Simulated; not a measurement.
# Si31C at 3 levels of theory: results, times and hardware

The system is a supercell of composition Si31C. A run at the HSE06 level (32 atoms, 1×1×1 shifted k mesh) needed 7.2 s, on one NVIDIA H100 GPU and 2 threads of an AMD EPYC 7R13 (Zen 3), building on an earlier run. Every run below took under ten seconds.

Cell: 32 atoms, edges of 9.474 Å, angles of 109.5°, 20.46 Å³ per atom. Single points with forces, run with an electronic-structure code. Settings: a 1×1×1 shifted k mesh; no spin polarisation. Hardware for each run: one NVIDIA H100 GPU and 2 threads of an AMD EPYC 7R13 (Zen 3).

| Method | Basis | Gap (eV) | Largest force (eV/Å) | Wall time | Notes |
| --- | --- | --- | --- | --- | --- |
| PBE | PAW (an earlier set), 550 eV | 1.50 | 0.007 | 3.1 s |  |
| r²SCAN | PAW (an earlier set), 500 eV | 1.73 | 0.036 | 2.6 s |  |
| HSE06 | PAW (an earlier set), 420 eV | – | 0.047 | 7.2 s | started from an earlier run; also populations and analysis of states |

No ratio to PBE is drawn for r²SCAN or HSE06, since the runs differ in settings. At one k point in this cell, the results of HSE06 may be off.

Each time is the wall time of a single run on a host shared with other jobs, which makes it rough. Other jobs may have used the GPU too. The program was a development build of December 2026, and later builds may differ in speed. Gaps lie between the cell's highest filled and lowest empty level on the k mesh. The 1×1×1 mesh is coarse, and a denser one would cost more. The results hold for the settings shown, and need not be converged.
